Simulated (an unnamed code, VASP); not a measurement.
How long does r²SCAN take for TiGe2Se4?

The system is a crystal of composition TiGe2Se4. A relaxation of cell and atoms at the r²SCAN+rVV10 level (7 atoms, 6×6×6 k mesh) needed 56 s in the unnamed code, on 4 threads of an Arm Neoverse V2.

Starting cell: 7 atoms, space group I4/mmm, edges of 5.927 Å, angles of 107.4°, 107.4° and 113.7°, 22.80 Å³ per atom. Relaxation of cell and atoms, computed with the unnamed code. Settings: plane waves to 500 eV with PAW; a 6×6×6 k mesh; no spin polarisation. r²SCAN+rVV10 took 56 s on 4 threads of an Arm Neoverse V2. Result: relaxed volume 23.87 Å³/atom, no gap.

The cell is the same as at the start above. Single point with forces and stress, computed with VASP 6.6.1. Settings: plane waves to 500 eV with PAW (Ge_d, Se, Ti_sv); a 4×4×4 k mesh; no spin polarisation; PBEsol. Result: no gap, pressure 0.1 GPa, largest force 0.021 eV/Å.

The r²SCAN+rVV10 run was launched with:
    dft run input.yaml --threads 4 --pin off --max-ram 4608MiB --backend cpu --events-out ev --progress --plain --runs-dir out

Times are wall-clock times, each measured once on a host shared with other jobs, which makes it rough. The unnamed code was a development build of December 2026, and later builds may differ in speed. Results belong to these settings; their convergence is not shown here.
